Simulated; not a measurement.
# What r²SCAN and HSE06 cost for In31GeP32H

The system is a supercell of composition In31GeP32H. A run at the HSE06 level (65 atoms, 1×1×1 shifted k mesh) needed 31 s, on one NVIDIA GB200 GPU and 8 threads of an Arm Neoverse V2.

Cell: 65 atoms, edges of 11.756 Å, angles of 90°, 25.00 Å³ per atom. Single points with forces, populations and analysis of states, computed with an electronic-structure code. Settings: a 1×1×1 shifted k mesh; no spin polarisation; symmetry off. Hardware for each run: one NVIDIA GB200 GPU and 8 threads of an Arm Neoverse V2.

| Method | Basis | Gap (eV) | Largest force (eV/Å) | Wall time |
| --- | --- | --- | --- | --- |
| r²SCAN | PAW, 500 eV | 1.72 | 0.251 | 5.3 s |
| HSE06 | PAW, 420 eV | 2.17 | 0.203 | 31 s |

No ratio is drawn from the two times, since the runs differ in settings.

The HSE06 run was launched with `dft run in.yaml --threads 8 --pin off --max-ram 118750MiB --runs-dir r --events-out ev --progress --plain --backend cuda --devices 0, --max-vram 170GiB`.

Each time is the wall time of a single run on a host shared with other jobs, which makes it rough. Other jobs may have used the GPU too. The program was a development build of December 2026, and later builds may differ in speed. Gaps lie between the cell's highest filled and lowest empty level on the k mesh. Results belong to these settings; their convergence is not shown here.
